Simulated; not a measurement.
# PtPbI6: results and run times by method

The system is a crystal of composition PtPbI6. A relaxation of cell and atoms at the r²SCAN+rVV10 level (8 atoms, 6×6×2 k mesh) needed 1.7 min, on 4 threads of an Arm Neoverse V1. Every run below took under five minutes.

Starting cell: 8 atoms, space group P4/mmm, edges of 4.416, 4.416 and 13.254 Å, angles of 90°, 32.31 Å³ per atom. Relaxation of cell and atoms, run with an electronic-structure code. Settings: plane waves to 500 eV with PAW; a 6×6×2 k mesh; no spin polarisation. r²SCAN+rVV10 took 1.7 min on 4 threads of an Arm Neoverse V1. Result: relaxed volume 33.49 Å³/atom, no gap.

Starting cell: 8 atoms, space group P4/mmm, edges of 5.618, 5.618 and 11.215 Å, angles of 90°, 44.24 Å³ per atom. Relaxation of cell and atoms, computed with an electronic-structure code. Settings: plane waves to 420 eV with PAW; a 4×4×2 k mesh; no spin polarisation. PBEsol took 68 s on 4 threads of an Arm Neoverse V1. Result: relaxed volume 32.31 Å³/atom, no gap.

The r²SCAN+rVV10 run was launched with `dft run input.yaml --threads 4 --pin off --max-ram 4608MiB --backend cpu --events-out ev --progress --plain --runs-dir out`.

Each time is the wall time of a single run on a host shared with other jobs, which makes it rough. The program was a development build of December 2026, and later builds may differ in speed. Results belong to these settings; their convergence is not shown here.
